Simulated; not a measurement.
# What PBE and HSE06 cost for Si51

The system is a supercell of composition Si51 with a charge of +2 per cell. A run at the HSE06 level (51 atoms, 1×1×1 shifted k mesh) finished in 3.0 min, on 8 threads of an Arm Neoverse V1, building on an earlier run. Every run below took under five minutes.

Cell: 51 atoms, edges of 11.603 Å, angles of 60°, 21.66 Å³ per atom. Single points with forces, run with an electronic-structure code. Settings: spin-polarised; total moment held. Each one ran with 8 threads of an Arm Neoverse V1.

| Method | Basis | k mesh | Gap (eV) | Largest force (eV/Å) | Net moment (μB) | Wall time | Notes |
| --- | --- | --- | --- | --- | --- | --- | --- |
| PBE | PAW (an earlier set), 420 eV | 2×2×2 shifted | none | 0.015 | 2.00 | 26 s | started from an earlier run; also populations, field gradients and analysis of states |
| r²SCAN | PAW (an earlier set), 500 eV | 2×2×2 shifted | none | 0.181 | 2.00 | 1.9 min |  |
| HSE06 | PAW (an earlier set), 420 eV | 1×1×1 shifted | – | 0.478 | – | 3.0 min | started from an earlier run; also populations, field gradients and analysis of states |

No ratio to PBE is drawn for r²SCAN or HSE06, since the runs differ in settings. At one k point in this cell, the results of HSE06 may be off.

The HSE06 run was launched with `dft run input.yaml --threads 8 --pin off --max-ram 19783MiB --backend cpu --events-out ev --progress --plain --runs-dir out`.

Times are wall-clock times, each measured once on a host shared with other jobs, which makes it rough. The program was a development build of December 2026, and later builds may differ in speed. With spin, its times can include a search for a lower state. Results belong to these settings; their convergence is not shown here.
